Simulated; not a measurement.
# What PBE and PBE0 cost for C4H6CdI2N6

C4H6CdI2N6 has 19 atoms, and is taken here as neutral and with spin multiplicity 3, which need not be its ground state. A run at the PBE0-D4/def2-SVP level (253 basis functions) took 63 s, on 6 threads of an Intel Xeon at 2.5 GHz.

Neighbour distances include: Cd–I 2.72 Å, Cd–N 2.39 Å, N–N 1.31 to 1.34 Å, C–N 1.36 to 1.37 Å. Single points, computed with an electronic-structure code. Settings: def2-SVP (253 functions); unrestricted; no search from other starts; core potential. Each one ran with 6 threads of an Intel Xeon at 2.5 GHz.
- PBE-D4 (started from an earlier run): 32 s; energy −1246.70331 hartree
- r²SCAN-D4 (started from an earlier run): 72 s; energy −1247.27212 hartree
- PBE0-D4: 63 s; energy −1246.72416 hartree

No ratio to PBE-D4 is drawn for r²SCAN-D4 or PBE0-D4, because of different settings or a start from an earlier run.

The PBE0-D4 run was launched with `dft run in.yaml --threads 6 --pin off --events-out ev --progress --plain --max-ram 7833MiB`.

Times are wall-clock times, each measured once on a host shared with other jobs, which makes it rough. The program was a development build of December 2026, and later builds may differ in speed. Results belong to these settings; their convergence is not shown here.
